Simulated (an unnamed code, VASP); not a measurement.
# What r²SCAN cost for Ti2SiN4

The system is a crystal of composition Ti2SiN4. A relaxation of cell and atoms at the r²SCAN+rVV10 level (7 atoms, 10×10×10 k mesh) finished in 3.1 min in the unnamed code, on 4 threads of an AMD EPYC (Zen 3).

Starting cell: 7 atoms, space group R-3m, edges of 10.144 Å, angles of 16.6°, 10.66 Å³ per atom. Relaxation of cell and atoms, run with the unnamed code. Further output: fields on a grid. Settings: plane waves to 500 eV with PAW; a 10×10×10 k mesh; no spin polarisation. r²SCAN+rVV10 took 3.1 min on 4 threads of an AMD EPYC (Zen 3). Result: relaxed volume 10.28 Å³/atom, gap 2.28 eV.

The cell is the same as at the start above. Single point with forces and stress, computed with VASP 6.6.1. Settings: plane waves to 600 eV with PAW (N, Si, Ti_sv); an 8×8×8 k mesh; no spin polarisation; PBEsol. Result: gap 2.11 eV, pressure 0.3 GPa, largest force 0.067 eV/Å.

The r²SCAN+rVV10 run was launched with `dft run input.yaml --threads 4 --pin off --max-ram 4608MiB --backend cpu --events-out ev --progress --plain --runs-dir out`.

Times are wall-clock times, each measured once on a shared host, where other jobs can slow it. The times of the unnamed code are those of a development build of December 2026. Gaps are read on the k mesh, which can miss the band edges. The results hold for the settings shown, and need not be converged.
